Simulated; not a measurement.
# C5H5BN2: results and run times by method

C5H5BN2 (SMILES N#CC1=CC=CB1N) has 13 atoms, and is taken here as neutral and with spin multiplicity 1. A run at the CCSD(T)/def2-SVP level (137 basis functions) took 37 s, on 2 threads of an Arm Neoverse V2. Every run below took under a minute.

Neighbour distances include: C–N 1.16 Å, C–C 1.35 to 1.49 Å, B–N 1.38 Å, B–C 1.58 to 1.60 Å. Single points, run with an electronic-structure code. Hardware for each run: 2 threads of an Arm Neoverse V2.

| Method | Basis | Energy (hartree) | Correlation energy (hartree) | HOMO–LUMO gap (eV) | Dipole (D) | Wall time | Notes |
| --- | --- | --- | --- | --- | --- | --- | --- |
| PBE0 | def2-SVPD (200 functions) | −327.28269 | – | 4.10 | 4.72 | 6.9 s | also forces |
| MP2 | def2-TZVPP (318 functions) | −327.22424 | −1.25563 | – | – | 14 s | 8 frozen orbitals |
| CCSD(T) | def2-SVP (137 functions) | −326.72841 | −1.12560 | – | – | 37 s | 8 frozen orbitals |

No ratio to PBE0/def2-SVPD is drawn for MP2/def2-TZVPP or CCSD(T)/def2-SVP, since the runs differ in settings.

Another geometry was used too. Neighbour distances include: C–N 1.15 Å, C–C 1.34 to 1.46 Å, B–N 1.37 Å, B–C 1.58 to 1.60 Å. Single point, computed with an electronic-structure code. Settings: def2-SVP (137 functions); no search from other starts. r²SCAN-D4 took 2.5 s on 2 threads of an Arm Neoverse V2. Result: energy −327.46088 hartree, HOMO–LUMO gap 2.46 eV.

The CCSD(T)/def2-SVP run was launched with `dft run input.yaml --threads 2 --pin off --max-ram 5220MiB --events-out events.jsonl --progress --plain --runs-dir runs`.

Each time is the wall time of a single run on a host shared with other jobs, which makes it rough. The times of the program are those of a development build of December 2026. Unless noted, its times include a search for a lower state from other starts. Results belong to these settings; their convergence is not shown here.
